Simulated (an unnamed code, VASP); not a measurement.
# How long does r²SCAN take for CaB2C6?

The system is a crystal of composition CaB2C6. A relaxation of cell and atoms at the r²SCAN+rVV10 level (9 atoms, 10×10×10 k mesh) took 78 s in the unnamed code, on 4 threads of an Arm Neoverse V1.

Starting cell: 9 atoms, space group Immm, edges of 5.769 Å, angles of 154.2°, 69.7° and 116.6°, 8.23 Å³ per atom. Relaxation of cell and atoms, computed with the unnamed code. Further output: fields on a grid. Settings: plane waves to 500 eV with PAW; a 10×10×10 k mesh; no spin polarisation. r²SCAN+rVV10 took 78 s on 4 threads of an Arm Neoverse V1. Result: relaxed volume 8.34 Å³/atom, no gap.

The cell is the same as at the start above. Single point with forces and stress, run with VASP 6.6.1. Settings: plane waves to 600 eV with PAW (B, C, Ca_sv); an 8×8×8 k mesh; no spin polarisation; PBEsol. Result: no gap, pressure 0.4 GPa, largest force 0.029 eV/Å.

The r²SCAN+rVV10 run was launched with `dft run input.yaml --threads 4 --pin off --max-ram 4608MiB --backend cpu --events-out ev --progress --plain --runs-dir out`.

Times are wall-clock times, each measured once on a shared host, where other jobs can slow it. The unnamed code was a development build of December 2026, and later builds may differ in speed. The results hold for the settings shown, and need not be converged.
